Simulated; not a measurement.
# What PBE and CCSD(T) cost for MgAlHF

MgAlHF has 4 atoms, and is taken here as neutral and with spin multiplicity 2. A run at the CCSD(T)/def2-TZVPP level (119 basis functions) took 34 s, on 2 threads of an Intel Xeon Platinum 8488C (Sapphire Rapids).

Neighbour distances: Mg–Al 2.99 Å, Mg–F 2.45 Å, F–H 0.96 Å. Single points, computed with an electronic-structure code. Settings: def2-TZVPP (119 functions); unrestricted. Each run used 2 threads of an Intel Xeon Platinum 8488C (Sapphire Rapids).
- PBE-D4: 4.1 s; energy −542.60376 hartree
- r²SCAN-D4: 14 s; energy −542.84555 hartree
- B3LYP-D4: 4.5 s; energy −542.99978 hartree
- PBE0-D4: 6.0 s; energy −542.63608 hartree
- ωB97M-V: 16 s; energy −542.88819 hartree
- CCSD(T) (7 frozen orbitals): 34 s; energy −542.09693 hartree, correlation energy −0.54848 hartree

No ratio to PBE-D4 is drawn for the higher levels, because of different settings or searches for a lower state. ⟨S²⟩ of the unrestricted determinant reaches 1.36, against 0.75 for a pure spin state. The T1 diagnostic reaches 0.055, so coupled cluster is less dependable here than usual.

The CCSD(T) run was launched with `dft run in.yaml --threads 2 --pin off --events-out ev --progress --plain --max-ram 4352MiB`.

Each time is the wall time of a single run on a shared host, where other jobs can slow it. The times of the program are those of a development build of December 2026. Unless noted, its times include a search for a lower state from other starts. Results belong to these settings; their convergence is not shown here.
